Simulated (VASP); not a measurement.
How long does r²SCAN take for Hf2NF2?

The system is a slab of composition Hf2NF2. A run at the r²SCAN level (5 atoms, 12×12×1 k mesh) needed 20 min in VASP, with 1 MPI rank on an Intel Xeon Platinum 8488C (Sapphire Rapids).

Cell: 5 atoms, edges of 3.243, 3.243 and 34.000 Å, angles of 90°, 90° and 120°. Single points with forces and stress, run with VASP 6.6.1. Settings: a 12×12×1 k mesh; no spin polarisation.

Method      Basis                      Gap (eV)  Largest force (eV/Å)  Wall time  Hardware
PBE-D3(BJ)  PAW (F, Hf_pv, N), 520 eV  none      0.138                 3.5 min    1 MPI rank, AMD EPYC (Zen 5)
r²SCAN      PAW (F, Hf_pv, N), 580 eV  none      0.378                 20 min     1 MPI rank, Intel Xeon Platinum 8488C (Sapphire Rapids)

No ratio is drawn from the two times, since the runs differ in hardware and settings. The time of r²SCAN includes a first step with PBE, which took 5.2 min.

Each step of the r²SCAN run was launched with:
    mpirun -np 1 vasp_std > vasp.out

Each time is the wall time of a single run on a shared host, where other jobs can slow it. Results belong to these settings; their convergence is not shown here.
